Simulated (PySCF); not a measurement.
# The cost of calculations on C2HCl3Sn

C2HCl3Sn (SMILES C#[C][Sn]([Cl])([Cl])[Cl]) has 7 atoms, and is taken here as neutral and with spin multiplicity 1. A run at the PBE0/def2-SVP level (113 basis functions) finished in 50 s in PySCF, on 1 thread of an Arm Neoverse V2.

Neighbour distances: Sn–Cl 2.29 Å, Sn–C 2.05 Å, C–C 1.20 Å, C–H 1.07 Å. Single points with forces, computed with PySCF 2.14.0. Each run used 1 thread of an Arm Neoverse V2.

| Method | Basis | Energy (hartree) | HOMO–LUMO gap (eV) | Dipole (D) | Wall time | Notes |
| --- | --- | --- | --- | --- | --- | --- |
| PBE | 3-21G (90 functions) | −7448.00890 | 4.89 | 3.52 | 32 s |  |
| HF | 3-21G (90 functions) | −7444.17581 | 13.61 | 4.29 | 6.9 s |  |
| B3LYP | 3-21G (90 functions) | −7449.30557 | 6.50 | 3.64 | 31 s |  |
| PBE0 | def2-SVP (113 functions) | −1670.73187 | 6.99 | 2.62 | 50 s | core potential |

With matching settings and hardware, B3LYP/3-21G took about as long as PBE/3-21G. No ratio to PBE/3-21G is drawn for PBE0/def2-SVP, since the runs differ in settings.

The PBE0/def2-SVP run was launched with `OMP_NUM_THREADS=1 python calc.py`.

Each time is the wall time of a single run on a host shared with other jobs, which makes it rough. The results hold for the settings shown, and need not be converged.
